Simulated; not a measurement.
# What PBEsol and HSE06 cost for B32GeN31

The system is a supercell of composition B32GeN31 with a charge of +1 per cell. A run at the HSE06 level (64 atoms, 1×1×1 shifted k mesh) needed 5.8 s, on one NVIDIA GB200 GPU and 8 threads of an Arm Neoverse V2. Every run below took under ten seconds.

Cell: 64 atoms, edges of 7.212 Å, angles of 90°, 5.86 Å³ per atom. Single point with forces, populations and analysis of states, computed with an electronic-structure code. Settings: plane waves to 420 eV with PAW; a 1×1×1 shifted k mesh; no spin polarisation; symmetry off. HSE06 took 5.8 s on one NVIDIA GB200 GPU and 8 threads of an Arm Neoverse V2. Result: gap 1.47 eV, largest force 0.341 eV/Å.

Starting cell: 64 atoms, edges of 7.212 Å, angles of 90°, 5.86 Å³ per atom. Its atoms' positions may differ from those above. Relaxation of the atoms, run with an electronic-structure code. Further output: populations. Settings: plane waves to 420 eV with PAW; a 1×1×1 shifted k mesh; no spin polarisation; symmetry off. PBEsol took 4.3 s on one NVIDIA GB200 GPU and 8 threads of an Arm Neoverse V2. Result: gap 0.54 eV.

The HSE06 run was launched with `dft run in.yaml --threads 8 --pin off --max-ram 118750MiB --runs-dir r --events-out ev --progress --plain --backend cuda --devices 0, --max-vram 170GiB`.

Times are wall-clock times, each measured once on a host shared with other jobs, which makes it rough. Other jobs may have used the GPU too. The program was a development build of December 2026, and later builds may differ in speed. Gaps lie between the cell's highest filled and lowest empty level on the k mesh. The 1×1×1 mesh is coarse, and a denser one would cost more. The results hold for the settings shown, and need not be converged.
